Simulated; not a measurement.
# CHCl2FGe: results and run times by method

CHCl2FGe has 6 atoms, and is taken here as neutral and with spin multiplicity 1. A run at the r²SCAN-D4/def2-SVP level (101 basis functions) needed 1.6 s, on 1 thread of an Intel Xeon 6975P-C (Granite Rapids). Every run below took under ten seconds.

Neighbour distances: Ge–Cl 2.16 to 2.35 Å, C–Cl 1.82 Å, C–F 1.41 Å, C–H 1.12 Å. Single points, computed with an electronic-structure code. Each one ran with 1 thread of an Intel Xeon 6975P-C (Granite Rapids).
- r²SCAN-D4 (def2-SVP, 101 functions; no search from other starts): 1.6 s; energy −3135.10806 hartree, HOMO–LUMO gap 2.28 eV
- HF (STO-3G, 47 functions): 0.30 s; energy −3096.81370 hartree

No cost ratio is given, since the runs differ in settings.

The r²SCAN-D4/def2-SVP run was launched with `dft run input.yaml --threads 1 --pin off --max-ram 2610MiB --events-out events.jsonl --progress --plain --runs-dir runs`.

Times are wall-clock times, each measured once on a shared host, where other jobs can slow it. The program was a development build of December 2026, and later builds may differ in speed. Unless noted, its times include a search for a lower state from other starts. The results hold for the settings shown, and need not be converged.
